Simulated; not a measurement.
# GaOF2: results and run times by method

GaOF2 has 4 atoms, and is taken here with a charge of −1 and with spin multiplicity 1. A run at the CCSD(T)/def2-TZVPPD level (174 basis functions) finished in 1.7 min, on 2 threads of an Arm Neoverse V2.

Neighbour distances: Ga–F 1.85 Å, Ga–O 1.95 Å, O–F 1.46 Å. Single points, computed with an electronic-structure code. Settings: def2-TZVPPD (174 functions). Each one ran with 2 threads of an Arm Neoverse V2.
- PBE-D4: 1.9 s; energy −2199.37000 hartree
- r²SCAN-D4: 4.7 s; energy −2199.78057 hartree
- B3LYP-D4: 3.6 s; energy −2199.96815 hartree
- PBE0-D4: 3.2 s; energy −2199.38206 hartree, HOMO–LUMO gap 4.95 eV
- ωB97M-V: 9.5 s; energy −2199.74052 hartree
- CCSD(T) (12 frozen orbitals): 1.7 min; energy −2198.09921 hartree, correlation energy −1.01451 hartree

On like hardware and at like settings, r²SCAN-D4 took about 2.4 times as long as PBE-D4, ωB97M-V about 5.0 times and CCSD(T) about 52 times.

The CCSD(T) run was launched with `dft run in.yaml --threads 2 --pin off --events-out ev --progress --plain --max-ram 4352MiB`.

Times are wall-clock times, each measured once on a shared host, where other jobs can slow it. The program was a development build of December 2026, and later builds may differ in speed. Unless noted, its times include a search for a lower state from other starts. The results hold for the settings shown, and need not be converged.
